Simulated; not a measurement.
# BeGa35N36H at 3 levels of theory: results, times and hardware

The system is a supercell of composition BeGa35N36H with a charge of +1 per cell. A run at the HSE06 level (73 atoms, 1×1×1 shifted k mesh) took 74 s, on one NVIDIA H100 GPU and 4 threads of an AMD EPYC 7R13 (Zen 3), building on an earlier run. Every run below took under five minutes.

Cell: 73 atoms, edges of 9.656, 9.656 and 10.487 Å, angles of 90°, 90° and 120°, 11.60 Å³ per atom. Single points with forces, computed with an electronic-structure code. Settings: spin-polarised; total moment held. Hardware for each run: one NVIDIA H100 GPU and 4 threads of an AMD EPYC 7R13 (Zen 3).
- PBE (plane waves to 420 eV with PAW (an earlier set); 2×2×2 shifted mesh; started from an earlier run; also populations, field gradients and analysis of states): 22 s; no gap, largest force 0.123 eV/Å, net moment 1.00 μB
- r²SCAN (plane waves to 500 eV with PAW (an earlier set); 2×2×2 shifted mesh): 8.4 s; no gap, largest force 0.486 eV/Å, net moment 1.00 μB
- HSE06 (plane waves to 420 eV with PAW (an earlier set); 1×1×1 shifted mesh; started from an earlier run; also populations, field gradients and analysis of states): 74 s; gap 0.34 eV, largest force 0.462 eV/Å, net moment 1.00 μB

No ratio to PBE is drawn for r²SCAN or HSE06, since the runs differ in settings. At one k point in this cell, the results of HSE06 may be off.

Each time is the wall time of a single run on a host shared with other jobs, which makes it rough. Other jobs may have used the GPU too. The program was a development build of December 2026, and later builds may differ in speed. With spin, its times can include a search for a lower state. Gaps lie between the cell's highest filled and lowest empty level on the k mesh. The 1×1×1 mesh is coarse, and a denser one would cost more. The results hold for the settings shown, and need not be converged.
